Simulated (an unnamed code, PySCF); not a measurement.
The cost of calculations on C5H9N3

C5H9N3 (SMILES CCCn1nccn1) has 17 atoms, and is taken here as neutral and with spin multiplicity 1. An NMR calculation at the PBE0/pcSseg-1 level (181 basis functions) finished in PySCF.

Neighbour distances: N–N 1.31 Å, C–N 1.33 to 1.43 Å, C–C 1.40 to 1.53 Å, C–H 1.07 to 1.09 Å. Single points, computed with the unnamed code. Hardware for each run: 4 threads of an AMD EPYC 9R45 (Zen 5).

Method     Basis                     Energy (hartree)  Wall time  Notes
r²SCAN-D4  def2-SVP (157 functions)  −359.70612        0.72 s     no search from other starts
HF         STO-3G (49 functions)     −353.46267        0.12 s

No cost ratio is given, since the runs differ in settings.

Neighbour distances: N–N 1.31 Å, C–N 1.33 to 1.43 Å, C–C 1.40 to 1.53 Å, C–H 1.07 to 1.09 Å. NMR calculation with field gradients and fields on a grid, run with PySCF 2.14.0 (with in-house routines). Settings: pcSseg-1 (181 functions); density fitting; PBE0. Result: mean C shielding 111.4 ppm, mean H shielding 28.33 ppm, HOMO–LUMO gap 7.59 eV.

The r²SCAN-D4/def2-SVP run was launched with:
    dft run input.yaml --threads 4 --pin off --max-ram 7830MiB --events-out events.jsonl --progress --plain --runs-dir runs

Each time is the wall time of a single run on a host shared with other jobs, which makes it rough. The unnamed code was a development build of December 2026, and later builds may differ in speed. Unless noted, its times include a search for a lower state from other starts. Results belong to these settings; their convergence is not shown here.
